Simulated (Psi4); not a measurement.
The cost of calculations on CH5BF

CH5BF has 8 atoms, and is taken here as neutral and with spin multiplicity 2. A run at the B3LYP/aug-cc-pVDZ level (114 basis functions) finished in 47 s in Psi4, on 1 thread of an Intel Xeon 6975P-C (Granite Rapids).

Neighbour distances: C–F 1.42 Å, B–C 1.65 Å, C–H 1.10 Å, B–H 1.22 to 1.23 Å. Single points, run with Psi4 1.11. Settings: aug-cc-pVDZ (114 functions); unrestricted.

Method     Energy (hartree)  Dipole (D)  Wall time  Hardware                                       Notes
r²SCAN     −165.59277        1.50        2.0 min    1 thread, Intel Xeon 6975P-C (Granite Rapids)  also forces
B3LYP      −165.68052        1.02        47 s       1 thread, Intel Xeon 6975P-C (Granite Rapids)
CAM-B3LYP  −165.59760        1.35        2.9 min    1 thread, AMD EPYC 7R43 (Zen 3)
PBE0       −165.48536        1.09        46 s       1 thread, Intel Xeon 6975P-C (Granite Rapids)

No ratio to r²SCAN is drawn for B3LYP, CAM-B3LYP or PBE0, since the runs differ in hardware or settings.

The B3LYP run was launched with:
    psi4 -i ch5bf.in -o ch5bf.out -n 1

Times are wall-clock times, each measured once on a host shared with other jobs, which makes it rough. Results belong to these settings; their convergence is not shown here.
